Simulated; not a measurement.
CH2Si2Sn at 2 levels of theory: results, times and hardware

CH2Si2Sn (SMILES [CH]1=[SiH][Si]#[Sn]1) has 6 atoms, and is taken here as neutral and with spin multiplicity 1. A run at the r²SCAN-D4/def2-SVP level (86 basis functions) needed 2.4 s, on 1 thread of an Arm Neoverse V2.

Neighbour distances include: Sn–Si 2.68 Å, Sn–C 2.13 Å, Si–Si 2.29 Å, Si–C 1.81 Å. Single points, run with an electronic-structure code. Each one ran with 1 thread of an Arm Neoverse V2.

Method     Basis                    Energy (hartree)  Wall time  Notes
r²SCAN-D4  def2-SVP (86 functions)  −832.29279        2.4 s      no search from other starts; core potential
HF         STO-3G (52 functions)    −6572.88933       1.3 s

No ratio is drawn from the two times, since the runs differ in settings.

The r²SCAN-D4/def2-SVP run was launched with:
    dft run input.yaml --threads 1 --pin off --max-ram 2610MiB --events-out events.jsonl --progress --plain --runs-dir runs

Times are wall-clock times, each measured once on a shared host, where other jobs can slow it. The program was a development build of December 2026, and later builds may differ in speed. Unless noted, its times include a search for a lower state from other starts. The results hold for the settings shown, and need not be converged.
